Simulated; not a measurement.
C4H5BClF: results and run times by method

C4H5BClF (SMILES FB(Cl)C1=CCC1) has 12 atoms, and is taken here as neutral and with spin multiplicity 3, which need not be its ground state. A run at the PBE0/def2-SVPD level (190 basis functions) finished in 16 s, on 2 threads of an Intel Xeon at 2.7 GHz. Every run below took under a minute.

Neighbour distances include: B–Cl 1.77 Å, B–F 1.33 Å, C–C 1.36 to 1.57 Å, B–C 1.53 Å. Single point, computed with an electronic-structure code. Settings: def2-SVPD (190 functions); unrestricted. PBE0 took 16 s on 2 threads of an Intel Xeon at 2.7 GHz. Result: energy −739.46752 hartree.

Another geometry was used too. Neighbour distances include: B–Cl 1.72 Å, B–F 1.33 Å, C–C 1.35 to 1.55 Å, B–C 1.53 Å. Single point, computed with an electronic-structure code. Settings: def2-SVP (127 functions); unrestricted; no search from other starts. r²SCAN-D4 took 5.4 s on 2 threads of an Intel Xeon at 2.7 GHz. Result: energy −739.73021 hartree.

The PBE0/def2-SVPD run was launched with:
    dft run input.yaml --threads 2 --pin off --max-ram 4350MiB --events-out events.jsonl --progress --plain --runs-dir runs

Each time is the wall time of a single run on a host shared with other jobs, which makes it rough. The program was a development build of December 2026, and later builds may differ in speed. Unless noted, its times include a search for a lower state from other starts. The results hold for the settings shown, and need not be converged.
